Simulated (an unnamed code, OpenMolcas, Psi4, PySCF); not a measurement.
# CBr2ClF: results and run times by method

CBr2ClF (SMILES FC(Cl)(Br)Br) has 5 atoms, and is taken here as neutral and with spin multiplicity 3, which need not be its ground state. A run at the CCSD(T)/cc-pVDZ level (100 basis functions) took 7.2 min in the unnamed code, on 1 thread of an Arm Neoverse V1.

Neighbour distances: C–Br 1.94 Å, C–Cl 1.75 Å, C–F 1.33 Å. Single points, computed with the unnamed code. Settings: cc-pVDZ (100 functions); unrestricted. Hardware for each run: 1 thread of an Arm Neoverse V1.

| Method | Energy (hartree) | Correlation energy (hartree) | Wall time | Notes |
| --- | --- | --- | --- | --- |
| PBE | −5745.14126 | – | 41 s |  |
| revPBE | −5745.66600 | – | 41 s |  |
| r²SCAN | −5746.11183 | – | 1.8 min |  |
| HF | −5741.36845 | – | 95 s |  |
| B3LYP | −5746.28506 | – | 67 s |  |
| HSE06 | −5745.33608 | – | 83 s |  |
| PBE0 | −5745.33898 | – | 75 s |  |
| PBE-QIDH | −5744.43996 | – | 98 s | 25 frozen orbitals |
| MP2 | −5742.06781 | −0.69936 | 1.9 min | 25 frozen orbitals |
| RPA@PBE | −5742.40847 | −1.12691 | 72 s | 25 frozen orbitals |
| CCSD(T) | −5742.12253 | −0.75408 | 7.2 min | 25 frozen orbitals |

No ratio to PBE is drawn for the higher levels, because of different settings or searches for a lower state. MP2 gives 93 % of the correlation energy of CCSD(T).

The geometry is the same as above. Single points, run with Psi4 1.11. Settings: cc-pVDZ (100 functions); unrestricted.

| Method | Energy (hartree) | Correlation energy (hartree) | Dipole (D) | Notes |
| --- | --- | --- | --- | --- |
| PBE | −5745.14126 | – | 0.26 |  |
| TPSS | −5746.08572 | – | 0.28 |  |
| HF | −5741.31444 | – | 2.09 |  |
| M06-2X | −5746.23229 | – | 0.66 |  |
| DSD-PBEP86 | −5743.79036 | – | – | 25 frozen orbitals; density fitting for correlation |
| MP2 | −5742.05050 | −0.73606 | – | 25 frozen orbitals |
| MP3 | −5742.06672 | −0.75228 | – | 25 frozen orbitals |

The geometry is the same as above. Single points, run with PySCF 2.14.0. Settings: cc-pVDZ (100 functions); unrestricted. Each run used 1 thread of an Intel Xeon Platinum 8488C (Sapphire Rapids).

| Method | Energy (hartree) | Dipole (D) | Notes |
| --- | --- | --- | --- |
| M06-L | −5746.01127 | 0.66 |  |
| B3LYP | −5746.28506 | 0.52 |  |
| B2PLYP | −5745.09678 | – | 25 frozen orbitals |

The geometry is the same as above. Single points, run with OpenMolcas 26.06. Settings: cc-pVDZ (100 functions); unrestricted. Each one ran with 1 thread of an Arm Neoverse V1.

| Method | Energy (hartree) | Dipole (D) |
| --- | --- | --- |
| PBE | −5745.14125 | 0.26 |
| r²SCAN | −5746.11196 | 0.37 |
| HF | −5741.35195 | 0.61 |
| B3LYP | −5746.28505 | 0.52 |

The CCSD(T) run was launched with `dft run job.yaml --threads 1 --pin off --max-ram 3480MiB --events-out events.jsonl --progress --plain --runs-dir runs`.

Each time is the wall time of a single run on a shared host, where other jobs can slow it. The unnamed code was a development build of December 2026, and later builds may differ in speed. Unless noted, its times include a search for a lower state from other starts. The results hold for the settings shown, and need not be converged.
